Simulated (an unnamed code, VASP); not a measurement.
CaIr3: results and run times by method

The system is a crystal of composition CaIr3. A run at the HSE06 level (4 atoms, 3×3×3 k mesh) took 16 s in the unnamed code, on 2 threads of an Intel Xeon Platinum 8488C (Sapphire Rapids).

Starting cell: 4 atoms, space group Pm-3m, edges of 4.060 Å, angles of 90°, 16.73 Å³ per atom. Relaxation of cell and atoms, computed with VASP 6.6.1. Settings: plane waves to 600 eV with PAW (Ca_sv, Ir); a 4×4×4 k mesh; no spin polarisation; PBE. Result: relaxed volume 16.32 Å³/atom, no gap.

Another cell: 4 atoms, space group Pm-3m, edges of 4.161 Å, angles of 90°, 18.01 Å³ per atom. Single point with forces, stress, DOS, Bader charges, populations and fields on a grid, computed with the unnamed code. Settings: plane waves to 420 eV with PAW; a 3×3×3 k mesh; no spin polarisation. HSE06 took 16 s on 2 threads of an Intel Xeon Platinum 8488C (Sapphire Rapids). Result: no gap, pressure −20.4 GPa.

The HSE06 run was launched with:
    dft run input.yaml --threads 2 --pin off --max-ram 5120MiB --backend cpu --events-out ev --progress --plain --runs-dir out

Times are wall-clock times, each measured once on a shared host, where other jobs can slow it. The unnamed code was a development build of December 2026, and later builds may differ in speed. The 3×3×3 mesh is coarse, and a denser one would cost more. The results hold for the settings shown, and need not be converged.
